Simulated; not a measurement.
The cost of calculations on ScAl7N8

The system is a periodic cell of composition ScAl7N8. A run at the HSE06 level (96 atoms, 1×1×1 shifted k mesh) needed 15 s, on one NVIDIA GB200 GPU and 8 threads of an Arm Neoverse V2. Every run below took under a minute.

Cell: 96 atoms, space group P1, edges of 9.502, 10.987 and 9.992 Å, angles of 90°, 10.87 Å³ per atom. Single point with forces, populations and analysis of states, computed with an electronic-structure code. Settings: plane waves to 420 eV with PAW; a 1×1×1 shifted k mesh; no spin polarisation; symmetry off. HSE06 took 15 s on one NVIDIA GB200 GPU and 8 threads of an Arm Neoverse V2. Result: gap 5.76 eV, largest force 0.155 eV/Å.

Starting cell: 96 atoms, space group P1, edges of 9.549, 11.027 and 9.840 Å, angles of 90°, 10.79 Å³ per atom. Relaxation of the atoms and part of the cell, run with an electronic-structure code. Further output: populations. Settings: plane waves to 420 eV with PAW; a 1×1×1 shifted k mesh; no spin polarisation; symmetry off. PBEsol took 7.9 s on one NVIDIA GB200 GPU and 8 threads of an Arm Neoverse V2. Result: relaxed volume 10.87 Å³/atom, gap 4.26 eV.

The HSE06 run was launched with:
    dft run in.yaml --threads 8 --pin off --max-ram 118750MiB --runs-dir r --events-out ev --progress --plain --backend cuda --devices 0, --max-vram 170GiB

Each time is the wall time of a single run on a host shared with other jobs, which makes it rough. Other jobs may have used the GPU too. The times of the program are those of a development build of December 2026. Gaps are read on the k mesh, which can miss the band edges. The results hold for the settings shown, and need not be converged.
